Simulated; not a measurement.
# BSiNH8O3: results and run times by method

BSiNH8O3 has 14 atoms, and is taken here with a charge of −1 and with spin multiplicity 2. A run at the RPA@HF/def2-SVPD level (197 basis functions) finished in 54 s, on 4 threads of an Arm Neoverse V1. Every run below took under five minutes.

Neighbour distances include: Si–N 1.80 Å, B–O 1.42 to 1.44 Å, B–N 1.71 Å, Si–H 1.47 to 1.49 Å. Single point with forces, computed with an electronic-structure code. Settings: aug-cc-pVTZ (464 functions); restricted open-shell. r²SCAN0 took 2.7 min on 4 threads of an Arm Neoverse V1. Result: energy −599.65673 hartree.

Another geometry was used too. Neighbour distances include: Si–N 1.80 Å, B–O 1.43 to 1.48 Å, B–N 1.71 Å, Si–H 1.45 to 1.50 Å. The geometry need not be a minimum. Single point, computed with an electronic-structure code. Settings: def2-SVPD (197 functions); restricted open-shell. RPA@HF (10 frozen orbitals) took 54 s on 4 threads of an Arm Neoverse V1. Result: energy −598.25158 hartree, correlation energy −1.14207 hartree.

The RPA@HF/def2-SVPD run was launched with `dft run in.yaml --threads 4 --pin off --events-out ev --progress --plain --max-ram 11315MiB`.

Times are wall-clock times, each measured once on a shared host, where other jobs can slow it. The times of the program are those of a development build of December 2026. Unless noted, its times include a search for a lower state from other starts. The results hold for the settings shown, and need not be converged.
